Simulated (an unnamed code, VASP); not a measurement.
# Timings for Cd47Se48: PBEsol and HSE06

The system is a supercell of composition Cd47Se48 with a charge of −2 per cell. A run at the HSE06 level (95 atoms, 1×1×1 shifted k mesh) needed 3.1 min in the unnamed code, on one NVIDIA GB200 GPU and 8 threads of an Arm Neoverse V2.

Cell: 95 atoms, edges of 12.907, 14.903 and 14.042 Å, angles of 90°, 28.43 Å³ per atom. Single point with forces, populations and analysis of states, computed with the unnamed code. Settings: plane waves to 420 eV with PAW; a 1×1×1 shifted k mesh; no spin polarisation; symmetry off. HSE06 took 3.1 min on one NVIDIA GB200 GPU and 8 threads of an Arm Neoverse V2. Result: gap 2.39 eV, largest force 0.074 eV/Å.

The cell is the same as above. Single point with forces and stress, run with VASP 6.6.1. Settings: plane waves to 400 eV with PAW (Cd, Se); a 1×1×1 shifted k mesh; no spin polarisation; symmetry off. PBEsol result: largest force 0.039 eV/Å.

The HSE06 run was launched with `dft run in.yaml --threads 8 --pin off --max-ram 118750MiB --runs-dir r --events-out ev --progress --plain --backend cuda --devices 0, --max-vram 170GiB`.

Each time is the wall time of a single run on a shared host, where other jobs can slow it. Other jobs may have used the GPU too. The unnamed code was a development build of December 2026, and later builds may differ in speed. Gaps lie between the cell's highest filled and lowest empty level on the k mesh. The results hold for the settings shown, and need not be converged.
